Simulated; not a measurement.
# C3H9EuO3: results and run times by method

C3H9EuO3 has 16 atoms, and is taken here with a charge of −1 and with spin multiplicity 8, which need not be its ground state. A run at the PBE0-D4/def2-TZVP level (333 basis functions) took 35 s, on 4 threads of an Arm Neoverse V1, building on an earlier run. Every run below took under five minutes.

Neighbour distances: Eu–O 2.14 Å, C–O 1.38 Å, C–H 1.12 Å. Single points, computed with an electronic-structure code. Settings: def2-TZVP (333 functions); unrestricted; no search from other starts; core potential; started from an earlier run. Each one ran with 4 threads of an Arm Neoverse V1.

| Method | Energy (hartree) | Wall time |
| --- | --- | --- |
| PBE-D4 | −1055.75433 | 17 s |
| PBE0-D4 | −1055.66981 | 35 s |
| ωB97M-V | −1055.76344 | 2.0 min |

No ratio to PBE-D4 is drawn for PBE0-D4 or ωB97M-V, because of a start from an earlier run. The highest filled level lies above zero in at least one run, where the extra charge is then held only by the finite basis.

The PBE0-D4 run was launched with `dft run in.yaml --threads 4 --pin off --events-out ev --progress --plain --max-ram 6963MiB`.

Times are wall-clock times, each measured once on a shared host, where other jobs can slow it. The program was a development build of December 2026, and later builds may differ in speed. The results hold for the settings shown, and need not be converged.
